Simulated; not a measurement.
# What r²SCAN and CCSD(T) cost for VN3H6S

VN3H6S (SMILES [NH2][V]([NH2])([NH2])=[S]) has 11 atoms, and is taken here as neutral and with spin multiplicity 3, which need not be its ground state. A run at the CCSD(T)/def2-SVP level (121 basis functions) finished in 2.4 min, on 2 threads of an Intel Xeon Platinum 8259CL (Cascade Lake). Every run below took under five minutes.

Neighbour distances: V–S 2.24 Å, V–N 1.81 to 1.82 Å, N–H 1.02 Å. Single points, computed with an electronic-structure code. Settings: unrestricted. Each one ran with 2 threads of an Intel Xeon Platinum 8259CL (Cascade Lake).
- MP2 (def2-TZVPP, 283 functions; 13 frozen orbitals): 3.4 min; energy −1508.67454 hartree, correlation energy −1.31751 hartree
- CCSD(T) (def2-SVP, 121 functions; 13 frozen orbitals): 2.4 min; energy −1507.93786 hartree, correlation energy −1.06550 hartree

No ratio is drawn from the two times, since the runs differ in settings.

Another geometry was used too. Neighbour distances: V–S 2.01 Å, V–N 1.83 Å, N–H 1.01 Å. Single point with forces, run with an electronic-structure code. Settings: def2-SVPD (169 functions); unrestricted; scalar-relativistic. ωB97X took 4.7 min on 4 threads of an Arm Neoverse V1. Result: energy −1515.16165 hartree, dipole 1.30 D.

Another geometry was used too. Neighbour distances: V–S 2.21 Å, V–N 1.76 to 1.78 Å, N–H 1.02 Å. Single point, computed with an electronic-structure code. Settings: def2-SVP (121 functions); unrestricted; no search from other starts. r²SCAN-D4 took 8.4 s on 2 threads of an Intel Xeon Platinum 8259CL (Cascade Lake). Result: energy −1509.61202 hartree.

The CCSD(T)/def2-SVP run was launched with `dft run input.yaml --threads 2 --pin off --max-ram 5220MiB --events-out events.jsonl --progress --plain --runs-dir runs`.

Times are wall-clock times, each measured once on a host shared with other jobs, which makes it rough. The times of the program are those of a development build of December 2026. Unless noted, its times include a search for a lower state from other starts. The results hold for the settings shown, and need not be converged.
